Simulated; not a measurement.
# How long does r²SCAN take for C6H9ClSi?

C6H9ClSi (SMILES ClC12C[SiH2]C=CC1C2) has 17 atoms, and is taken here as neutral and with spin multiplicity 1. A run at the r²SCAN-D4/def2-SVP level (165 basis functions) needed 3.3 s, on 4 threads of an Arm Neoverse V1.

Neighbour distances include: C–Cl 1.78 Å, Si–C 1.88 to 1.91 Å, C–C 1.33 to 1.51 Å, Si–H 1.47 Å. Single points, computed with an electronic-structure code. Each one ran with 4 threads of an Arm Neoverse V1.
- r²SCAN-D4 (def2-SVP, 165 functions; no search from other starts): 3.3 s; energy −983.10404 hartree
- HF (STO-3G, 57 functions): 0.30 s; energy −969.83399 hartree

No ratio is drawn from the two times, since the runs differ in settings.

The r²SCAN-D4/def2-SVP run was launched with `dft run input.yaml --threads 4 --pin off --max-ram 7830MiB --events-out events.jsonl --progress --plain --runs-dir runs`.

Times are wall-clock times, each measured once on a shared host, where other jobs can slow it. The times of the program are those of a development build of December 2026. Unless noted, its times include a search for a lower state from other starts. Results belong to these settings; their convergence is not shown here.
